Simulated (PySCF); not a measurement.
C5H10AsNO at 2 levels of theory: results, times and hardware

C5H10AsNO (SMILES NC(=O)C1CCC[AsH]1) has 18 atoms, and is taken here as neutral and with spin multiplicity 1. An NMR calculation at the PBE0/pcSseg-1 level (210 basis functions) took 56 s in PySCF, on 1 thread of an Arm Neoverse N1.

Neighbour distances include: C–As 1.98 to 2.03 Å, C–O 1.22 Å, C–N 1.36 Å, C–C 1.52 to 1.53 Å. NMR calculations, run with PySCF 2.14.0 (with in-house routines). Settings: pcSseg-1 (210 functions); density fitting. Each run used 1 thread of an Arm Neoverse N1.

Method     Mean C shielding (ppm)  Mean H shielding (ppm)  HOMO–LUMO gap (eV)  Wall time  Notes
CAM-B3LYP  118.8                   28.81                   9.56                79 s
PBE0       121.1                   28.51                   7.21                56 s       continuum solvent, chloroform

No cost ratio is given, since the runs differ in settings.

Times are wall-clock times, each measured once on a host shared with other jobs, which makes it rough. Results belong to these settings; their convergence is not shown here.
